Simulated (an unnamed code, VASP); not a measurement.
# What PBE and HSE06 cost for Ga2AlN3

The system is a crystal of composition Ga2AlN3. A run at the HSE06 level (6 atoms, 8×8×8 k mesh) finished in 2.9 min in the unnamed code, on one NVIDIA H100 GPU and 2 threads of an AMD EPYC 7R13 (Zen 3).

Cell: 6 atoms, space group I4/mmm, edges of 6.590 Å, angles of 154.2°, 154.2° and 36.8°, 9.01 Å³ per atom. Single points with forces and stress, run with the unnamed code. Settings: no spin polarisation.

| Method | Basis | k mesh | Gap (eV) | Pressure (GPa) | Largest force (eV/Å) | Wall time | Hardware | Notes |
| --- | --- | --- | --- | --- | --- | --- | --- | --- |
| PBE | PAW, 420 eV | 12×12×12 | 1.40 | 7.7 | 0.071 | 6.7 s | 2 threads, AMD EPYC 7R13 (Zen 3) | also bands on a path and fields on a grid |
| r²SCAN | PAW, 500 eV | 10×10×10 | 2.00 | 0.0 | 0.001 | 11 s | 2 threads, Arm Neoverse V2 |  |
| HSE06 | PAW, 420 eV | 8×8×8 | 2.77 | −1.5 | 0.038 | 2.9 min | 1 × NVIDIA H100 + 2 threads, AMD EPYC 7R13 (Zen 3) | also bands on a path |
| PBE0 | PAW, 420 eV | 8×8×8 | 3.48 | −1.6 | 0.038 | 2.2 min | 1 × NVIDIA H100 + 2 threads, AMD EPYC 7R13 (Zen 3) | also bands on a path and fields on a grid |

No ratio to PBE is drawn for r²SCAN, HSE06 or PBE0, since the runs differ in hardware and settings.

Starting cell: 6 atoms, space group I4/mmm, edges of 6.662 Å, angles of 154.2°, 154.2° and 36.8°, 9.31 Å³ per atom. Relaxation of cell and atoms, run with VASP 6.6.1. Settings: plane waves to 660 eV with PAW (Al, Ga_d, N); a 10×10×10 k mesh; no spin polarisation. Result: relaxed volume 9.04 Å³/atom, gap 1.95 eV.

r²SCAN includes a first relaxation with PBE.

Each step of the r²SCAN (VASP) run was launched with `mpirun -np 4 vasp_std > vasp.out`.

Times are wall-clock times, each measured once on a shared host, where other jobs can slow it. Other jobs may have used the GPU too. The unnamed code was a development build of December 2026, and later builds may differ in speed. Gaps are read on the k mesh, which can miss the band edges. The results hold for the settings shown, and need not be converged.
